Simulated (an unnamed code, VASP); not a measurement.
# Timings for In16P16H: PBE and more

The system is a supercell of composition In16P16H.

Cell: 33 atoms, edges of 10.232 Å, angles of 109.5°, 24.99 Å³ per atom. Single points with forces, run with the unnamed code. Settings: a 1×1×1 shifted k mesh; spin-polarised; total moment held. Hardware for each run: one NVIDIA H100 GPU and 2 threads of an AMD EPYC 7R13 (Zen 3).

| Method | Basis | Gap (eV) | Largest force (eV/Å) | Net moment (μB) | Wall time |
| --- | --- | --- | --- | --- | --- |
| LDA | PAW, 420 eV | 0.22 | 0.147 | 1.00 | 14 s |
| PBE | PAW, 550 eV | 0.36 | 0.008 | 1.00 | 17 s |
| r²SCAN | PAW, 500 eV | 0.68 | 0.190 | 1.00 | 25 s |

No ratio to PBE is drawn for r²SCAN, since the runs differ in settings.

The cell is the same as above. Single point with forces, stress, populations and field gradients, computed with VASP 6.6.1. Settings: plane waves to 400 eV with PAW (H, In_d, P); a 1×1×1 shifted k mesh; spin-polarised; symmetry off; total moment held; HSE06 (PRECFOCK = Fast). Result: pressure 0.4 GPa, largest force 0.274 eV/Å, net moment 1.00 μB.

Each step of the HSE06 run was launched with `mpirun -np 4 vasp_std > vasp.out`.

Each time is the wall time of a single run on a shared host, where other jobs can slow it. Other jobs may have used the GPU too. The times of the unnamed code are those of a development build of December 2026. With spin, its times can include a search for a lower state. Gaps lie between the cell's highest filled and lowest empty level on the k mesh. The 1×1×1 mesh is coarse, and a denser one would cost more. Results belong to these settings; their convergence is not shown here.
